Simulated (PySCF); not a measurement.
# What KT3 and PBE0 cost for C6H4F3O

C6H4F3O (SMILES FC(F)(F)c1cccc[o+]1) has 14 atoms, and is taken here with a charge of +1 and with spin multiplicity 1. A TDDFT calculation at the PBE0/def2-SVPD level (244 basis functions) finished in 94 s in PySCF, on 1 thread of an Arm Neoverse V1.

Neighbour distances: C–F 1.32 to 1.33 Å, C–O 1.31 Å, C–C 1.38 to 1.54 Å, C–H 1.08 to 1.09 Å. TDDFT calculations with polarisability, run with PySCF 2.14.0 (with in-house routines). Settings: density fitting. Each run used 1 thread of an Arm Neoverse V1.
- KT3 (IGLO-II, 244 functions; 1 singlet): 48 s; lowest singlet excitation 5.03 eV, HOMO–LUMO gap 4.05 eV
- PBE0 (def2-SVPD, 244 functions; 6 singlets and 2 triplets; also fields on a grid): 94 s; lowest singlet excitation 5.28 eV, HOMO–LUMO gap 5.91 eV

No cost ratio is given, since the runs differ in settings.

Times are wall-clock times, each measured once on a host shared with other jobs, which makes it rough. The results hold for the settings shown, and need not be converged.
